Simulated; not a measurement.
# The cost of calculations on TiCdO3

The system is a crystal of composition TiCdO3. A run at the r²SCAN level (10 atoms, 6×6×6 k mesh) needed 27 s, on 2 threads of an Arm Neoverse V1. Every run below took under a minute.

Cell: 10 atoms, space group R-3, edges of 5.809 Å, angles of 53.7°, 11.82 Å³ per atom. Single points with forces, stress and bands on a path, run with an electronic-structure code. Settings: a 6×6×6 k mesh; no spin polarisation. Each one ran with 2 threads of an Arm Neoverse V1.

| Method | Basis | Gap (eV) | Pressure (GPa) | Largest force (eV/Å) | Wall time |
| --- | --- | --- | --- | --- | --- |
| PBE | PAW, 420 eV | 3.07 | 4.9 | 0.067 | 12 s |
| r²SCAN | PAW, 500 eV | 3.52 | 0.0 | 0.006 | 27 s |

No ratio is drawn from the two times, since the runs differ in settings.

The r²SCAN run was launched with `dft run input.yaml --threads 2 --pin off --max-ram 3686MiB --backend cpu --events-out ev --progress --plain --runs-dir out`.

Times are wall-clock times, each measured once on a shared host, where other jobs can slow it. The times of the program are those of a development build of December 2026. Gaps are read on the k mesh, which can miss the band edges. Results belong to these settings; their convergence is not shown here.
